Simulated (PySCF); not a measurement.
# Timings for C6H9NS: PBE0 and mPW1PW91

C6H9NS has 17 atoms, and is taken here as neutral and with spin multiplicity 1. An NMR calculation at the mPW1PW91/pcSseg-1 level (188 basis functions) finished in 20 s in PySCF, on 1 thread of an Arm Neoverse V2. Every run below took under a minute.

Neighbour distances include: C–S 1.80 Å, C–N 1.25 Å, C–C 1.48 to 1.85 Å, S–H 1.33 Å. NMR calculations, run with PySCF 2.14.0 (with in-house routines). Settings: density fitting. Hardware for each run: 1 thread of an Arm Neoverse V2.

| Method | Basis | Mean C shielding (ppm) | Mean H shielding (ppm) | HOMO–LUMO gap (eV) | Wall time |
| --- | --- | --- | --- | --- | --- |
| PBE0 | MINI (53 functions) | 165.2 | 26.47 | 6.64 | 4.3 s |
| mPW1PW91 | pcSseg-1 (188 functions) | 114.7 | 28.30 | 6.69 | 20 s |

No ratio is drawn from the two times, since the runs differ in settings.

Times are wall-clock times, each measured once on a shared host, where other jobs can slow it. Results belong to these settings; their convergence is not shown here.
